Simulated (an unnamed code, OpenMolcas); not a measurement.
# C4H8Cl2 at 2 levels of theory: results, times and hardware

C4H8Cl2 has 14 atoms, and is taken here with a charge of −1 and with spin multiplicity 2. A run at the CCSD/6-31G* level (108 basis functions) took 4.6 s in the unnamed code, on one NVIDIA H100 GPU and 2 threads of an AMD EPYC 7R13 (Zen 3).

Neighbour distances: C–Cl 1.79 Å, C–C 1.52 to 1.53 Å, C–H 1.09 Å. Single point, run with OpenMolcas 26.06. Settings: ANO-L-VDZ (78 functions); unrestricted; APF. Result: energy −1077.22987 hartree.

The highest filled level lies above zero in at least one run, where the extra charge is then held only by the finite basis.

Another geometry was used too. Neighbour distances: C–Cl 1.76 to 2.03 Å, C–C 1.34 to 1.78 Å, C–H 0.93 to 1.26 Å. The geometry need not be a minimum. Single point, computed with the unnamed code. Settings: 6-31G* (108 functions); unrestricted. CCSD (14 frozen orbitals) took 4.6 s on one NVIDIA H100 GPU and 2 threads of an AMD EPYC 7R13 (Zen 3). Result: energy −1075.71629 hartree, correlation energy −0.85799 hartree.

The CCSD/6-31G* run was launched with `dft run in.yaml --threads 2 --pin off --events-out ev --progress --plain --max-ram 22528MiB --backend cuda --devices 0, --max-vram 18GiB`.

Times are wall-clock times, each measured once on a host shared with other jobs, which makes it rough. Other jobs may have used the GPU too. The unnamed code was a development build of December 2026, and later builds may differ in speed. Unless noted, its times include a search for a lower state from other starts. Results belong to these settings; their convergence is not shown here.
